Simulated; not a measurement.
# Timings for CH7GaO: PBE, CCSD(T) and more

CH7GaO has 10 atoms, and is taken here as neutral and with spin multiplicity 1. A run at the CCSD(T)/def2-TZVPP level (208 basis functions) needed 65 s, on 4 threads of an Arm Neoverse V2. Every run below took under five minutes.

Neighbour distances include: Ga–O 1.78 Å, C–O 1.40 Å, Ga–H 1.56 to 1.57 Å, C–H 1.10 Å. No bond of normal length joins CH5GaO and H2, which come within 2.70 Å. The geometry need not be a minimum. Single points, run with an electronic-structure code. Hardware for each run: 4 threads of an Arm Neoverse V2.

| Method | Basis | Energy (hartree) | Correlation energy (hartree) | HOMO–LUMO gap (eV) | Wall time | Notes |
| --- | --- | --- | --- | --- | --- | --- |
| BLYP-D4 | def2-TZVPP (208 functions) | −2042.44890 | – | – | 1.3 s |  |
| PBE-D4 | def2-TZVPP (208 functions) | −2041.97407 | – | – | 1.2 s |  |
| B97M-V | def2-TZVPP (208 functions) | −2042.02147 | – | – | 6.5 s |  |
| r²SCAN-D4 | def2-TZVPP (208 functions) | −2042.33540 | – | – | 2.6 s |  |
| HF | STO-3G (35 functions) | −2016.14353 | – | – | 0.15 s |  |
| B3LYP-D4 | def2-TZVPP (208 functions) | −2042.48342 | – | – | 1.6 s |  |
| PBE0-D4 | def2-TZVPP (208 functions) | −2042.02248 | – | 6.92 | 1.8 s |  |
| ωB97M-V | def2-TZVPP (208 functions) | −2042.23929 | – | – | 5.5 s |  |
| B2PLYP | def2-TZVPP (208 functions) | −2041.95300 | – | – | 3.1 s | 11 frozen orbitals |
| MP2 | def2-QZVPP (413 functions) | −2041.08024 | −0.96343 | – | 14 s | 11 frozen orbitals |
| RPA@PBE | def2-TZVPP (208 functions) | −2041.13918 | −1.12858 | – | 3.6 s | 11 frozen orbitals |
| CCSD(T) | def2-TZVPP (208 functions) | −2040.80535 | −0.73592 | – | 65 s | 11 frozen orbitals |

On like hardware and at like settings, B2PLYP/def2-TZVPP took about 2.6 times as long as PBE-D4/def2-TZVPP, RPA@PBE/def2-TZVPP about 3.0 times and CCSD(T)/def2-TZVPP about 54 times. No ratio to PBE-D4/def2-TZVPP is drawn for MP2/def2-QZVPP, since the runs differ in settings.

The CCSD(T)/def2-TZVPP run was launched with `dft run in.yaml --threads 4 --pin off --events-out ev --progress --plain --max-ram 9574MiB`.

Each time is the wall time of a single run on a shared host, where other jobs can slow it. The times of the program are those of a development build of December 2026. Unless noted, its times include a search for a lower state from other starts. The results hold for the settings shown, and need not be converged.
